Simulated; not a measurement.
# CH2NTe at 2 levels of theory: results, times and hardware

CH2NTe (SMILES C=N[Te]) has 5 atoms, and is taken here as neutral and with spin multiplicity 2. A geometry optimisation at the B3LYP/def2-SVP level (64 basis functions) finished in 33 s, on 1 thread of an Intel Xeon at 2.7 GHz. Every run below took under a minute.

Neighbour distances at the start: N–Te 1.93 Å, C–N 1.25 Å, C–H 1.08 to 1.09 Å. Geometry optimisations, run with an electronic-structure code. Settings: def2-SVP (64 functions); unrestricted; core potential.

| Method | Energy (hartree) | Dipole (D) | Wall time | Hardware |
| --- | --- | --- | --- | --- |
| BLYP-D4 | −361.88012 | 1.38 | 18 s | 1 thread, Arm Neoverse V2 |
| B3LYP | −362.03673 | 1.49 | 33 s | 1 thread, Intel Xeon at 2.7 GHz |

No ratio is drawn from the two times, since the runs differ in hardware and settings.

The B3LYP run was launched with `dft run input.yaml --threads 1 --pin off --max-ram 2048MiB --backend cpu --events-out ev --progress --plain --runs-dir out`.

Each time is the wall time of a single run on a shared host, where other jobs can slow it. The times of the program are those of a development build of December 2026. Unless noted, its times include a search for a lower state from other starts. The results hold for the settings shown, and need not be converged.
